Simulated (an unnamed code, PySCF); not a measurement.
# The cost of calculations on C5H6N2

C5H6N2 (SMILES Cc1ccncn1) has 13 atoms, and is taken here as neutral and with spin multiplicity 1. A run at the CCSD(T)/def2-SVP level (128 basis functions) needed 32 s in the unnamed code, on 2 threads of an Arm Neoverse V1.

Neighbour distances: C–N 1.33 to 1.34 Å, C–C 1.39 to 1.51 Å, C–H 1.09 to 1.10 Å. Single points, computed with the unnamed code. Each one ran with 2 threads of an Arm Neoverse V1.

| Method | Basis | Energy (hartree) | Correlation energy (hartree) | Wall time | Notes |
| --- | --- | --- | --- | --- | --- |
| MP2 | def2-TZVPP (301 functions) | −303.02928 | −1.18665 | 13 s | 7 frozen orbitals |
| CCSD(T) | def2-SVP (128 functions) | −302.56225 | −1.05676 | 32 s | 7 frozen orbitals |

No ratio is drawn from the two times, since the runs differ in settings.

Another geometry was used too. Neighbour distances: C–N 1.32 to 1.33 Å, C–C 1.38 to 1.49 Å, C–H 1.08 to 1.09 Å. TDDFT calculation with polarisability, computed with PySCF 2.14.0 (with in-house routines). Settings: IGLO-II (190 functions); density fitting; B3LYP (6 singlets and 2 triplets). Result: lowest singlet excitation 4.46 eV, HOMO–LUMO gap 5.85 eV.

Neighbour distances: C–N 1.32 to 1.33 Å, C–C 1.38 to 1.49 Å, C–H 1.08 to 1.09 Å. Single point, run with the unnamed code. Settings: def2-SVP (128 functions); no search from other starts. r²SCAN-D4 took 3.3 s on 2 threads of an Intel Xeon. Result: energy −303.24426 hartree.

The CCSD(T)/def2-SVP run was launched with `dft run input.yaml --threads 2 --pin off --max-ram 5220MiB --events-out events.jsonl --progress --plain --runs-dir runs`.

Each time is the wall time of a single run on a shared host, where other jobs can slow it. The unnamed code was a development build of December 2026, and later builds may differ in speed. Unless noted, its times include a search for a lower state from other starts. The results hold for the settings shown, and need not be converged.
